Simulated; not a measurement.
# What r²SCAN and CCSD(T) cost for CH5NSZn

CH5NSZn (SMILES C[NH][Zn][SH]) has 9 atoms, and is taken here as neutral and with spin multiplicity 1. A run at the CCSD(T)/def2-SVP level (102 basis functions) finished in 9.6 s, on 2 threads of an Arm Neoverse V2.

Neighbour distances include: Zn–S 2.18 Å, Zn–N 1.82 Å, C–N 1.45 Å, S–H 1.36 Å. Single points, run with an electronic-structure code. Hardware for each run: 2 threads of an Arm Neoverse V2.
- PBE0 (def2-TZVPD, 216 functions; also forces): 6.9 s; energy −2273.03488 hartree, HOMO–LUMO gap 5.58 eV, dipole 1.85 D
- MP2 (def2-TZVPP, 238 functions; 12 frozen orbitals): 5.1 s; energy −2272.04814 hartree, correlation energy −1.40797 hartree
- CCSD(T) (def2-SVP, 102 functions; 12 frozen orbitals): 9.6 s; energy −2271.00005 hartree, correlation energy −0.85455 hartree

No ratio to PBE0/def2-TZVPD is drawn for MP2/def2-TZVPP or CCSD(T)/def2-SVP, since the runs differ in settings.

Another geometry was used too. Neighbour distances include: Zn–S 2.26 Å, Zn–N 1.88 Å, C–N 1.45 Å, S–H 1.32 Å. Single point, computed with an electronic-structure code. Settings: def2-SVP (102 functions); no search from other starts. r²SCAN-D4 took 1.8 s on 2 threads of an Arm Neoverse V2. Result: energy −2272.91771 hartree.

The CCSD(T)/def2-SVP run was launched with `dft run input.yaml --threads 2 --pin off --max-ram 4350MiB --events-out events.jsonl --progress --plain --runs-dir runs`.

Each time is the wall time of a single run on a shared host, where other jobs can slow it. The times of the program are those of a development build of December 2026. Unless noted, its times include a search for a lower state from other starts. Results belong to these settings; their convergence is not shown here.
